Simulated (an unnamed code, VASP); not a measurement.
Zr2TiCS2O2: results and run times by method

The system is an interface cell of composition Zr2TiCS2O2. A run at the HSE06 level (8 atoms, 6×6×1 k mesh) took 2.2 min in the unnamed code, on 2 threads of an Arm Neoverse V1.

Cell: 8 atoms, edges of 3.354, 3.354 and 25.660 Å, angles of 90°, 90° and 120°. Single points with fields on a grid, run with the unnamed code. Settings: plane waves to 420 eV with PAW (an earlier set); no spin polarisation. Each run used 2 threads of an Arm Neoverse V1.

Method  k mesh   Gap (eV)  Largest force (eV/Å)  Wall time  Notes
PBE     12×12×1  none      0.218                 21 s       also forces
HSE06   6×6×1    0.05      –                     2.2 min

No ratio is drawn from the two times, since the runs differ in settings.

The cell is the same as above. Single points with forces and stress, run with VASP 6.6.1. Settings: a 12×12×1 k mesh.

Method        Basis                                Gap (eV)  Largest force (eV/Å)  Hardware                            Notes
PBE+SOC       PAW (C, O, S, Ti_sv, Zr_sv), 520 eV  –         0.223                 4 MPI ranks, AMD EPYC 7R13 (Zen 3)  noncollinear spin; also populations and fields on a grid
r²SCAN+rVV10  PAW (C, O, S, Ti_sv, Zr_sv), 580 eV  none      0.043                 1 MPI rank, Intel Xeon              no spin polarisation

The HSE06 run was launched with:
    dft run input.yaml --threads 2 --pin off --max-ram 5120MiB --backend cpu --events-out ev --progress --plain --runs-dir out

Times are wall-clock times, each measured once on a shared host, where other jobs can slow it. The unnamed code was a development build of December 2026, and later builds may differ in speed. Gaps lie between the cell's highest filled and lowest empty level on the k mesh. The results hold for the settings shown, and need not be converged.
